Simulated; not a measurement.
# What PBEsol and HSE06 cost for YIn3O6

The system is a periodic cell of composition YIn3O6. A run at the HSE06 level (80 atoms, 1×1×1 shifted k mesh) took 66 s, on one NVIDIA H100 GPU and 4 threads of an AMD EPYC 7R13 (Zen 3). Every run below took under five minutes.

Cell: 80 atoms, space group P1, edges of 10.265 Å, angles of 90°, 13.52 Å³ per atom. Single point with forces, populations, fields on a grid and analysis of states, computed with an electronic-structure code. Settings: plane waves to 420 eV with PAW; a 1×1×1 shifted k mesh; no spin polarisation; symmetry off. HSE06 took 66 s on one NVIDIA H100 GPU and 4 threads of an AMD EPYC 7R13 (Zen 3). Result: gap 4.03 eV, largest force 0.182 eV/Å.

Starting cell: 80 atoms, space group P1, edges of 10.257 Å, angles of 90°, 13.49 Å³ per atom. Relaxation of the atoms and part of the cell, computed with an electronic-structure code. Further output: populations. Settings: plane waves to 420 eV with PAW; a 1×1×1 shifted k mesh; no spin polarisation; symmetry off. PBEsol took 34 s on one NVIDIA H100 GPU and 4 threads of an AMD EPYC 7R13 (Zen 3). Result: relaxed volume 13.52 Å³/atom, gap 2.51 eV.

The HSE06 run was launched with `dft run in.yaml --threads 4 --pin off --max-ram 61750MiB --runs-dir r --events-out ev --progress --plain --backend cuda --devices 0, --max-vram 37GiB`.

Each time is the wall time of a single run on a host shared with other jobs, which makes it rough. Other jobs may have used the GPU too. The times of the program are those of a development build of December 2026. Gaps are read on the k mesh, which can miss the band edges. Results belong to these settings; their convergence is not shown here.
